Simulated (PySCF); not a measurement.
# Timings for Tb4O4: BLYP, TPSSh and more

Tb4O4 has 8 atoms, and is taken here with a charge of +4 and with spin multiplicity 1. A run at the TPSSh level (188 basis functions) took 16 s in PySCF, on 4 threads of an AMD EPYC 9R45 (Zen 5), building on an earlier run. Every run below took under a minute.

Neighbour distances: Tb–Tb 3.43 Å, Tb–O 2.21 Å. Single points with forces, computed with PySCF 2.14.0. Settings: Tb lcecp-1-SVP with ECP54, O def2-SVP (188 functions); density fitting; 8 f electrons in the core, outside the multiplicity; started from an earlier run. Hardware for each run: 4 threads of an AMD EPYC 9R45 (Zen 5).

| Method | Energy (hartree) | HOMO–LUMO gap (eV) | Wall time |
| --- | --- | --- | --- |
| BLYP | −445.48988 | 4.75 | 16 s |
| M06-L | −445.64445 | 5.32 | 19 s |
| r²SCAN | −445.57414 | 5.36 | 19 s |
| TPSSh | −445.63535 | 5.93 | 16 s |

No ratio to BLYP is drawn for M06-L, r²SCAN or TPSSh, because of a start from an earlier run.

The TPSSh run was launched with `OMP_NUM_THREADS=4 python run.py`.

Each time is the wall time of a single run on a shared host, where other jobs can slow it. The results hold for the settings shown, and need not be converged.
